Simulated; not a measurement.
# CHBCuSe: results and run times by method

CHBCuSe (SMILES B=C=[Se+][Cu]) has 5 atoms, and is taken here with a charge of +1 and with spin multiplicity 1. A run at the r²SCAN-D4/def2-SVP level (96 basis functions) took 2.4 s, on 2 threads of an Arm Neoverse V2. Every run below took under ten seconds.

Neighbour distances: Cu–Se 2.37 Å, C–Se 1.74 Å, B–C 1.38 Å, B–H 1.14 Å. Single points, run with an electronic-structure code. Each one ran with 2 threads of an Arm Neoverse V2.
- r²SCAN-D4 (def2-SVP, 96 functions; no search from other starts): 2.4 s; energy −4104.62550 hartree
- HF (STO-3G, 47 functions): 2.6 s; energy −4055.90755 hartree

No ratio is drawn from the two times, since the runs differ in settings.

The r²SCAN-D4/def2-SVP run was launched with `dft run input.yaml --threads 2 --pin off --max-ram 4350MiB --events-out events.jsonl --progress --plain --runs-dir runs`.

Each time is the wall time of a single run on a shared host, where other jobs can slow it. The times of the program are those of a development build of December 2026. Unless noted, its times include a search for a lower state from other starts. The results hold for the settings shown, and need not be converged.
